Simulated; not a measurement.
# Timings for CH5ClMgO: PBE and B3LYP

CH5ClMgO has 9 atoms, and is taken here as neutral and with spin multiplicity 1. A geometry optimisation at the B3LYP-D4/def2-SVPD level (131 basis functions) needed 59 s, on 4 threads of an Arm Neoverse N1.

Neighbour distances at the start include: Mg–O 2.01 Å, Mg–C 2.08 Å, Cl–H 1.32 Å, O–H 0.96 Å. No bond of normal length joins CH4MgO and HCl, which come within 2.26 Å. Geometry optimisation, computed with an electronic-structure code. Settings: def2-SVPD (131 functions). B3LYP-D4 took 59 s on 4 threads of an Arm Neoverse N1. Result: energy −776.48292 hartree, dipole 5.10 D.

Neighbour distances at the start include: Mg–O 2.01 Å, Mg–C 2.09 Å, Cl–H 1.32 Å, O–H 0.98 Å. No bond of normal length joins CH4MgO and HCl, which come within 2.25 Å. Geometry optimisation, run with an electronic-structure code. Settings: 6-31G* (78 functions). PBE-D4 took 13 s on 2 threads of an Intel Xeon 6975P-C (Granite Rapids). Result: energy −776.21585 hartree, dipole 4.44 D.

The B3LYP-D4/def2-SVPD run was launched with `dft run input.yaml --threads 4 --pin off --max-ram 5120MiB --backend cpu --events-out ev --progress --plain --runs-dir out`.

Times are wall-clock times, each measured once on a shared host, where other jobs can slow it. The times of the program are those of a development build of December 2026. Unless noted, its times include a search for a lower state from other starts. Results belong to these settings; their convergence is not shown here.
